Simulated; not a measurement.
# C4H5ClN2O: results and run times by method

C4H5ClN2O (SMILES COc1cn[nH]c1Cl) has 13 atoms, and is taken here as neutral and with spin multiplicity 1. A run at the CCSD(T)/def2-SVP level (141 basis functions) needed 87 s, on 2 threads of an Intel Xeon at 2.5 GHz (Skylake/Cascade Lake). Every run below took under five minutes.

Neighbour distances include: C–Cl 1.71 Å, C–O 1.35 to 1.41 Å, N–N 1.33 Å, C–N 1.33 to 1.36 Å. Single points, computed with an electronic-structure code. Hardware for each run: 2 threads of an Intel Xeon at 2.5 GHz (Skylake/Cascade Lake).

| Method | Basis | Energy (hartree) | Correlation energy (hartree) | Wall time | Notes |
| --- | --- | --- | --- | --- | --- |
| MP2 | def2-TZVPP (329 functions) | −799.19386 | −1.47406 | 41 s | 12 frozen orbitals |
| CCSD(T) | def2-SVP (141 functions) | −798.43627 | −1.26455 | 87 s | 12 frozen orbitals |

No ratio is drawn from the two times, since the runs differ in settings.

Another geometry was used too. Neighbour distances include: C–Cl 1.70 Å, C–O 1.36 to 1.41 Å, N–N 1.32 Å, C–N 1.32 to 1.36 Å. Single point, run with an electronic-structure code. Settings: def2-SVP (141 functions); no search from other starts. r²SCAN-D4 took 1.8 s on 4 threads of an Arm Neoverse V1. Result: energy −799.70491 hartree.

The CCSD(T)/def2-SVP run was launched with `dft run input.yaml --threads 2 --pin off --max-ram 5220MiB --events-out events.jsonl --progress --plain --runs-dir runs`.

Times are wall-clock times, each measured once on a shared host, where other jobs can slow it. The times of the program are those of a development build of December 2026. Unless noted, its times include a search for a lower state from other starts. Results belong to these settings; their convergence is not shown here.
